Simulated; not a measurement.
What r²SCAN and CCSD(T) cost for C3H9AlOS

C3H9AlOS (SMILES CC[S][AlH][O]C) has 15 atoms, and is taken here as neutral and with spin multiplicity 1. A run at the CCSD(T)/def2-SVP level (137 basis functions) finished in 18 s, on 4 threads of an Arm Neoverse V1. Every run below took under a minute.

Neighbour distances include: Al–S 2.18 Å, C–S 1.85 Å, Al–O 1.69 Å, C–O 1.40 Å. Single points, computed with an electronic-structure code. Each one ran with 4 threads of an Arm Neoverse V1.

Method   Basis                       Energy (hartree)  Correlation energy (hartree)  Wall time  Notes
MP2      def2-TZVPP (334 functions)  −834.35434        −1.01681                      7.2 s      14 frozen orbitals
CCSD(T)  def2-SVP (137 functions)    −833.79252        −0.90178                      18 s       14 frozen orbitals

No ratio is drawn from the two times, since the runs differ in settings.

Another geometry was used too. Neighbour distances include: Al–S 2.21 Å, C–S 1.85 Å, Al–O 1.65 Å, C–O 1.40 Å. Single point, computed with an electronic-structure code. Settings: def2-SVP (137 functions); no search from other starts. r²SCAN-D4 took 1.9 s on 4 threads of an Arm Neoverse V1. Result: energy −835.13858 hartree.

The CCSD(T)/def2-SVP run was launched with:
    dft run input.yaml --threads 4 --pin off --max-ram 7830MiB --events-out events.jsonl --progress --plain --runs-dir runs

Times are wall-clock times, each measured once on a shared host, where other jobs can slow it. The program was a development build of December 2026, and later builds may differ in speed. Unless noted, its times include a search for a lower state from other starts. The results hold for the settings shown, and need not be converged.
